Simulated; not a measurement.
# The cost of calculations on C2H5BO

C2H5BO has 9 atoms, and is taken here as neutral and with spin multiplicity 1. A geometry optimisation at the PBE0/def2-SVP level (81 basis functions) took 36 s, on 1 thread of an AMD EPYC 7R43 (Zen 3). Every run below took under a minute.

Neighbour distances at the start include: C–O 1.41 Å, C–C 1.51 Å, B–C 1.38 Å, O–H 0.96 Å. Geometry optimisation, computed with an electronic-structure code. Settings: def2-SVP (81 functions). PBE0 took 36 s on 1 thread of an AMD EPYC 7R43 (Zen 3). Result: energy −178.91126 hartree, dipole 1.01 D.

Neighbour distances at the start include: C–O 1.41 Å, C–C 1.50 Å, B–C 1.38 Å, O–H 0.96 Å. Geometry optimisation, run with an electronic-structure code. Settings: def2-SVP (81 functions). PBE-D4 took 21 s on 2 threads of an Arm Neoverse V1. Result: energy −178.89960 hartree, dipole 1.15 D.

The PBE0 run was launched with `dft run input.yaml --threads 1 --pin off --max-ram 2048MiB --backend cpu --events-out ev --progress --plain --runs-dir out`.

Each time is the wall time of a single run on a shared host, where other jobs can slow it. The program was a development build of December 2026, and later builds may differ in speed. Unless noted, its times include a search for a lower state from other starts. Results belong to these settings; their convergence is not shown here.
